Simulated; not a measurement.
# What PBE and CCSD(T) cost for PSe2

PSe2 has 3 atoms, and is taken here with a charge of +1 and with spin multiplicity 1. A run at the CCSD(T)/def2-TZVPP level (138 basis functions) needed 6.5 s, on 4 threads of an Arm Neoverse V2, building on an earlier run. Every run below took under ten seconds.

Neighbour distances: Se–Se 2.41 Å, P–Se 2.25 Å. Single points, run with an electronic-structure code. Settings: no search from other starts; started from an earlier run. Hardware for each run: 4 threads of an Arm Neoverse V2.
- PBE-D4 (def2-TZVP, 133 functions): 0.90 s; energy −5143.33004 hartree, HOMO–LUMO gap 0.50 eV
- r²SCAN-D4 (def2-TZVP, 133 functions): 2.1 s; energy −5144.13672 hartree, HOMO–LUMO gap 0.66 eV
- PBE0-D4 (def2-TZVP, 133 functions): 1.5 s; energy −5143.49010 hartree, HOMO–LUMO gap 2.14 eV
- CCSD(T) (def2-TZVPP, 138 functions; 23 frozen orbitals): 6.5 s; energy −5140.85548 hartree, correlation energy −0.70686 hartree

No ratio to PBE-D4/def2-TZVP is drawn for r²SCAN-D4/def2-TZVP, PBE0-D4/def2-TZVP or CCSD(T)/def2-TZVPP, because of different settings or a start from an earlier run.

The CCSD(T)/def2-TZVPP run was launched with `dft run in.yaml --threads 4 --pin off --events-out ev --progress --plain --max-ram 3916MiB`.

Times are wall-clock times, each measured once on a host shared with other jobs, which makes it rough. The program was a development build of December 2026, and later builds may differ in speed. The results hold for the settings shown, and need not be converged.
